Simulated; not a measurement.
# Timings for CH5SSi: PBE, CCSD(T) and more

CH5SSi has 8 atoms, and is taken here with a charge of +1 and with spin multiplicity 1. A run at the CCSD(T)/def2-TZVPP level (185 basis functions) took 22 s, on 2 threads of an Arm Neoverse V2. Every run below took under a minute.

Neighbour distances include: C–S 1.79 Å, Si–C 1.97 Å, S–H 1.35 to 1.36 Å, Si–H 1.53 Å. Single points, run with an electronic-structure code. Settings: def2-TZVPP (185 functions). Each run used 2 threads of an Arm Neoverse V2.
- PBE-D4: 1.8 s; energy −728.10241 hartree
- r²SCAN-D4: 3.4 s; energy −728.39099 hartree
- B3LYP-D4: 1.9 s; energy −728.52791 hartree
- PBE0-D4: 2.0 s; energy −728.16701 hartree, HOMO–LUMO gap 4.15 eV
- ωB97M-V: 7.0 s; energy −728.40431 hartree
- CCSD(T) (11 frozen orbitals): 22 s; energy −727.46596 hartree, correlation energy −0.52300 hartree

With matching settings and hardware, r²SCAN-D4 took about 1.9 times as long as PBE-D4, ωB97M-V about 4.0 times and CCSD(T) about 13 times.

The CCSD(T) run was launched with `dft run in.yaml --threads 2 --pin off --events-out ev --progress --plain --max-ram 4352MiB`.

Times are wall-clock times, each measured once on a shared host, where other jobs can slow it. The program was a development build of December 2026, and later builds may differ in speed. Unless noted, its times include a search for a lower state from other starts. Results belong to these settings; their convergence is not shown here.
